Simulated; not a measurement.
# What PBE and r²SCAN cost for ScCoSn

The system is a crystal of composition ScCoSn. A run at the r²SCAN level (12 atoms, 6×8×6 k mesh) needed 88 s, on 4 threads of an Intel Xeon 6975P-C (Granite Rapids). Every run below took under five minutes.

Cell: 12 atoms, space group Pnma, edges of 6.844, 4.428 and 7.250 Å, angles of 90°, 18.31 Å³ per atom. Single points with forces, stress, bands on a path, DOS, populations and fields on a grid, run with an electronic-structure code. Settings: a 6×8×6 k mesh; no spin polarisation. Hardware for each run: 4 threads of an Intel Xeon 6975P-C (Granite Rapids).

| Method | Basis | Gap (eV) | Pressure (GPa) | Largest force (eV/Å) | Wall time |
| --- | --- | --- | --- | --- | --- |
| LDA | PAW, 420 eV | none | −8.3 | 0.215 | 51 s |
| PBE | PAW, 420 eV | none | 0.0 | 0.001 | 50 s |
| r²SCAN | PAW, 500 eV | none | −2.4 | 0.148 | 88 s |

No ratio to PBE is drawn for r²SCAN, since the runs differ in settings.

The r²SCAN run was launched with `dft run input.yaml --threads 4 --pin off --max-ram 8192MiB --backend cpu --events-out ev --progress --plain --runs-dir out`.

Each time is the wall time of a single run on a host shared with other jobs, which makes it rough. The program was a development build of December 2026, and later builds may differ in speed. Results belong to these settings; their convergence is not shown here.
